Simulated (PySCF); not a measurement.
What BLYP and ωB97X cost for PbNH3Cl2

PbNH3Cl2 has 7 atoms, and is taken here as neutral and with spin multiplicity 1. A run at the ωB97X level (91 basis functions) needed 5.2 s in PySCF, on 2 threads of an Arm Neoverse V1, building on an earlier run.

Neighbour distances: Pb–Cl 2.56 Å, Pb–N 2.53 Å, N–H 1.03 Å. Single points with forces, run with PySCF 2.14.0. Settings: Pb def2-SVP with ECP60, Cl def2-SVP, N def2-SVP, H def2-SVP (91 functions); density fitting; started from an earlier run. Each one ran with 2 threads of an Arm Neoverse V1.

Method  Energy (hartree)  HOMO–LUMO gap (eV)  Dipole (D)  Wall time
BLYP    −1169.57664       3.99                5.25        4.1 s
revPBE  −1169.52905       4.16                5.42        4.1 s
HF      −1166.83398       11.12               6.07        1.7 s
ωB97X   −1169.65617       9.90                5.84        5.2 s

No ratio to BLYP is drawn for ωB97X, because of a start from an earlier run.

The ωB97X run was launched with:
    OMP_NUM_THREADS=2 python run.py

Each time is the wall time of a single run on a shared host, where other jobs can slow it. Results belong to these settings; their convergence is not shown here.
